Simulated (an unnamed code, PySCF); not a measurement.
Timings for C3H3BF2: r²SCAN, CCSD(T) and more

C3H3BF2 (SMILES CC#CB(F)F) has 9 atoms, and is taken here as neutral and with spin multiplicity 1. A run at the CCSD(T)/def2-SVP level (99 basis functions) took 9.9 s in the unnamed code, on 2 threads of an Intel Xeon at 2.7 GHz.

Neighbour distances: B–F 1.33 Å, C–C 1.23 to 1.45 Å, B–C 1.52 Å, C–H 1.11 Å. Single points, computed with the unnamed code. Each run used 2 threads of an Intel Xeon at 2.7 GHz.

Method   Basis                       Energy (hartree)  Correlation energy (hartree)  Wall time  Notes
MP2      def2-TZVPP (228 functions)  −340.19877        −1.05593                      5.4 s      6 frozen orbitals
CCSD(T)  def2-SVP (99 functions)     −339.62460        −0.88824                      9.9 s      6 frozen orbitals

No cost ratio is given, since the runs differ in settings.

Another geometry was used too. Neighbour distances: B–F 1.32 Å, C–C 1.21 to 1.44 Å, B–C 1.51 Å, C–H 1.09 Å. TDDFT calculation with polarisability and fields on a grid, run with PySCF 2.14.0 (with in-house routines). Settings: def2-SVPD (150 functions); density fitting; PBE0 (6 singlets and 2 triplets). Result: lowest singlet excitation 5.19 eV, HOMO–LUMO gap 7.14 eV.

Neighbour distances: B–F 1.32 Å, C–C 1.21 to 1.44 Å, B–C 1.51 Å, C–H 1.09 Å. Single point, computed with the unnamed code. Settings: def2-SVP (99 functions); no search from other starts. r²SCAN-D4 took 1.0 s on 2 threads of an Intel Xeon at 2.7 GHz. Result: energy −340.30566 hartree.

The CCSD(T)/def2-SVP run was launched with:
    dft run input.yaml --threads 2 --pin off --max-ram 4350MiB --events-out events.jsonl --progress --plain --runs-dir runs

Times are wall-clock times, each measured once on a shared host, where other jobs can slow it. The times of the unnamed code are those of a development build of December 2026. Unless noted, its times include a search for a lower state from other starts. The results hold for the settings shown, and need not be converged.
